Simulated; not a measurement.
How long does CCSD(T) take for Si2H7S?

Si2H7S has 10 atoms, and is taken here with a charge of +1 and with spin multiplicity 1. A run at the CCSD(T)/def2-TZVPP level (224 basis functions) needed 68 s, on 2 threads of an Arm Neoverse V2. Every run below took under five minutes.

Neighbour distances: Si–S 2.07 Å, S–H 1.35 Å, Si–H 1.47 to 1.68 Å. Single points, run with an electronic-structure code. Settings: def2-TZVPP (224 functions). Each one ran with 2 threads of an Arm Neoverse V2.

Method     Energy (hartree)  Correlation energy (hartree)  HOMO–LUMO gap (eV)  Wall time  Notes
PBE-D4     −980.65447        –                             –                   2.8 s
r²SCAN-D4  −981.05115        –                             –                   6.0 s
B3LYP-D4   −981.21485        –                             –                   3.8 s
PBE0-D4    −980.74935        –                             6.19                4.3 s
ωB97M-V    −981.04597        –                             –                   13 s
CCSD(T)    −979.76258        −0.51266                      –                   68 s       15 frozen orbitals

On like hardware and at like settings, r²SCAN-D4 took about 2.1 times as long as PBE-D4, ωB97M-V about 4.5 times and CCSD(T) about 24 times.

The CCSD(T) run was launched with:
    dft run in.yaml --threads 2 --pin off --events-out ev --progress --plain --max-ram 4352MiB

Each time is the wall time of a single run on a host shared with other jobs, which makes it rough. The program was a development build of December 2026, and later builds may differ in speed. Unless noted, its times include a search for a lower state from other starts. The results hold for the settings shown, and need not be converged.
